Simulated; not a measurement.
Timings for GeSiH3F: PBE, MP2 and more

GeSiH3F has 6 atoms, and is taken here as neutral and with spin multiplicity 1. A run at the MP2/def2-TZVP level (134 basis functions) took 6.0 s, on 1 thread of an Intel Xeon Platinum 8259CL (Cascade Lake). Every run below took under a minute.

Neighbour distances: Ge–Si 2.23 Å, Si–F 1.63 Å, Ge–H 1.54 Å, Si–H 1.49 Å. Single points, computed with an electronic-structure code. Settings: def2-TZVP (134 functions). Each one ran with 1 thread of an Intel Xeon Platinum 8259CL (Cascade Lake).

Method   Energy (hartree)  Correlation energy (hartree)  Wall time  Notes
PBE      −2467.63935       –                             3.6 s
r²SCAN   −2468.12199       –                             6.6 s
HF       −2465.53093       –                             2.7 s
B3LYP    −2468.27039       –                             4.2 s
PBE0-D4  −2467.71919       –                             4.8 s
ωB97M-V  −2468.02596       –                             19 s
MP2      −2466.14332       −0.61237                      6.0 s      15 frozen orbitals

On like hardware and at like settings, r²SCAN took about 1.8 times as long as PBE, ωB97M-V about 5.3 times and MP2 about 1.7 times. No ratio to PBE is drawn for B3LYP, since the runs differ in settings.

The MP2 run was launched with:
    dft run in.yaml --threads 1 --pin off --max-ram 3480MiB --events-out events.jsonl --progress --plain --runs-dir runs

Times are wall-clock times, each measured once on a shared host, where other jobs can slow it. The times of the program are those of a development build of December 2026. Unless noted, its times include a search for a lower state from other starts. The results hold for the settings shown, and need not be converged.
